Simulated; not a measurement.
Sc2As3Se3: results and run times by method

The system is a crystal of composition Sc2As3Se3. A run at the r²SCAN level (8 atoms, 12×12×12 k mesh) finished in 2.3 min, on 1 thread of an Intel Xeon 6975P-C (Granite Rapids). Every run below took under five minutes.

Cell: 8 atoms, space group R-3m, edges of 16.692 Å, angles of 12.8°, 24.73 Å³ per atom. Single points with forces and stress, computed with an electronic-structure code. Settings: a 12×12×12 k mesh; no spin polarisation. Each one ran with 1 thread of an Intel Xeon 6975P-C (Granite Rapids).

Method  Basis        Gap (eV)  Pressure (GPa)  Largest force (eV/Å)  Wall time  Notes
PBE     PAW, 420 eV  none      0.0             0.001                 4.6 min    also bands on a path, DOS, Bader charges, populations and fields on a grid
r²SCAN  PAW, 500 eV  none      −1.0            0.231                 2.3 min

No ratio is drawn from the two times, since the runs differ in settings.

The r²SCAN run was launched with:
    dft run input.yaml --threads 1 --pin off --max-ram 2560MiB --backend cpu --events-out ev --progress --plain --runs-dir out

Each time is the wall time of a single run on a shared host, where other jobs can slow it. The times of the program are those of a development build of December 2026. Results belong to these settings; their convergence is not shown here.
